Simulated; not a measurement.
# Timings for CH4OS: PBE, CCSD(T) and more

CH4OS has 7 atoms, and is taken here with a charge of +1 and with spin multiplicity 2. A run at the CCSD(T)/def2-TZVPP level (160 basis functions) needed 49 s, on 2 threads of an Intel Xeon Platinum 8488C (Sapphire Rapids).

Neighbour distances include: C–S 1.79 Å, C–O 1.41 Å, S–H 1.34 Å, O–H 0.96 Å. Single points, run with an electronic-structure code. Settings: unrestricted. Each run used 2 threads of an Intel Xeon Platinum 8488C (Sapphire Rapids).

| Method | Basis | Energy (hartree) | Correlation energy (hartree) | Wall time | Notes |
| --- | --- | --- | --- | --- | --- |
| PBE-D4 | def2-TZVPP (160 functions) | −513.32864 | – | 2.5 s |  |
| r²SCAN-D4 | def2-TZVPP (160 functions) | −513.53714 | – | 3.8 s |  |
| B3LYP-D4 | def2-TZVPP (160 functions) | −513.64884 | – | 2.9 s |  |
| PBE0-D4 | def2-TZVPP (160 functions) | −513.35848 | – | 3.0 s |  |
| ωB97M-V | def2-TZVPP (160 functions) | −513.54900 | – | 8.0 s |  |
| B2PLYP | def2-TZVPP (160 functions) | −513.40732 | – | 4.9 s | 7 frozen orbitals |
| MP2 | def2-QZVPP (304 functions) | −512.93491 | −0.59468 | 19 s | 7 frozen orbitals |
| CCSD(T) | def2-TZVPP (160 functions) | −512.93328 | −0.60987 | 49 s | 7 frozen orbitals |

No ratio to PBE-D4/def2-TZVPP is drawn for the higher levels, because of different settings or searches for a lower state.

The CCSD(T)/def2-TZVPP run was launched with `dft run in.yaml --threads 2 --pin off --events-out ev --progress --plain --max-ram 4352MiB`.

Times are wall-clock times, each measured once on a host shared with other jobs, which makes it rough. The program was a development build of December 2026, and later builds may differ in speed. Unless noted, its times include a search for a lower state from other starts. Results belong to these settings; their convergence is not shown here.
